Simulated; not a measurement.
# CSi2: results and run times by method

CSi2 has 3 atoms, and is taken here as neutral and with spin multiplicity 1. A run at the CCSD(T)/def2-QZVPP level (197 basis functions) needed 15 s, on 1 thread of an Intel Xeon 6975P-C (Granite Rapids). Every run below took under a minute.

Neighbour distances: Si–C 1.69 Å. The geometry need not be a minimum. Single points, run with an electronic-structure code.

| Method | Basis | Energy (hartree) | Correlation energy (hartree) | HOMO–LUMO gap (eV) | Wall time | Hardware | Notes |
| --- | --- | --- | --- | --- | --- | --- | --- |
| LDA | cc-pVDZ (50 functions) | −614.30872 | – | – | 0.43 s | 1 thread, AMD EPYC 7R13 (Zen 3) |  |
| PBE | cc-pVDZ (50 functions) | −616.63181 | – | 2.57 | 0.55 s | 1 thread, AMD EPYC 7R13 (Zen 3) |  |
| r²SCAN | cc-pVDZ (50 functions) | −616.89039 | – | – | 1.2 s | 1 thread, AMD EPYC 7R13 (Zen 3) |  |
| HF | cc-pVDZ (50 functions) | −615.61772 | – | – | 0.94 s | 1 thread, AMD EPYC 7R13 (Zen 3) | unrestricted |
| B3LYP | cc-pVDZ (50 functions) | −617.01159 | – | – | 0.73 s | 1 thread, AMD EPYC 7R13 (Zen 3) |  |
| PBE0 | cc-pVDZ (50 functions) | −616.67775 | – | 4.41 | 0.69 s | 1 thread, AMD EPYC 7R13 (Zen 3) |  |
| ωB97M-V | cc-pVDZ (50 functions) | −616.93425 | – | 8.31 | 2.6 s | 1 thread, AMD EPYC 7R13 (Zen 3) |  |
| B2PLYP | cc-pVDZ (50 functions) | −616.69098 | – | – | 1.4 s | 1 thread, AMD EPYC 7R13 (Zen 3) | 11 frozen orbitals |
| RPA@PBE | cc-pVDZ (50 functions) | −616.06660 | −0.47421 | – | 1.2 s | 1 thread, AMD EPYC 7R13 (Zen 3) | 11 frozen orbitals |
| CCSD(T) | cc-pVDZ (50 functions) | −615.93940 | −0.32167 | – | 0.55 s | 1 thread, AMD EPYC 7R13 (Zen 3) | 11 frozen orbitals |
| CCSD(T) | def2-QZVPP (197 functions) | −616.05838 | −0.39775 | – | 15 s | 1 thread, Intel Xeon 6975P-C (Granite Rapids) | 11 frozen orbitals |
| BCCD(T) | cc-pVDZ (50 functions) | −615.93964 | −0.32191 | – | 0.67 s | 1 thread, AMD EPYC 7R13 (Zen 3) | 11 frozen orbitals |
| CCSDT(Q) | cc-pVDZ (50 functions) | −615.94261 | −0.32488 | – | 6.5 s | 1 thread, AMD EPYC 7R13 (Zen 3) | 11 frozen orbitals |
| CCSDTQ | cc-pVDZ (50 functions) | −615.94249 | −0.32476 | – | 28 s | 1 × NVIDIA H100 + 2 threads, AMD EPYC 7R13 (Zen 3) | 11 frozen orbitals |

On like hardware and at like settings, RPA@PBE/cc-pVDZ took about 0.89 times as long as B2PLYP/cc-pVDZ, and CCSDT(Q)/cc-pVDZ about 4.8 times. A ratio under one can come from fewer iterations or a quieter host. No ratio to B2PLYP/cc-pVDZ is drawn for the other higher levels, because of different hardware or settings or a very short run. CCSDTQ/cc-pVDZ lies 3.09 millihartree below CCSD(T)/cc-pVDZ.

Neighbour distances at the start: Si–C 1.69 Å. Geometry optimisations, computed with an electronic-structure code. Settings: cc-pV(T+d)Z (108 functions). Hardware for each run: 4 threads of an Intel Xeon Platinum 8488C (Sapphire Rapids).

| Method | Energy (hartree) | Correlation energy (hartree) | Dipole (D) | Wall time | Notes |
| --- | --- | --- | --- | --- | --- |
| PBE | −616.66981 | – | 0.80 | 2.5 s |  |
| r²SCAN | −616.92888 | – | 0.79 | 15 s |  |
| B3LYP | −617.04935 | – | 0.67 | 4.1 s |  |
| MP2 | −615.99236 | −0.34133 | – | 4.6 s | 11 frozen orbitals |
| CCSD(T) | −616.03547 | −0.38388 | – | 20 s | 11 frozen orbitals |

No ratio to PBE is drawn for the higher levels, because of different settings or possibly different numbers of steps.

The CCSD(T)/def2-QZVPP run was launched with `dft run in.yaml --threads 1 --pin off --events-out ev --progress --plain --max-ram 2393MiB`.

Each time is the wall time of a single run on a host shared with other jobs, which makes it rough. Other jobs may have used the GPU too. The program was a development build of December 2026, and later builds may differ in speed. Unless noted, its times include a search for a lower state from other starts. The results hold for the settings shown, and need not be converged.
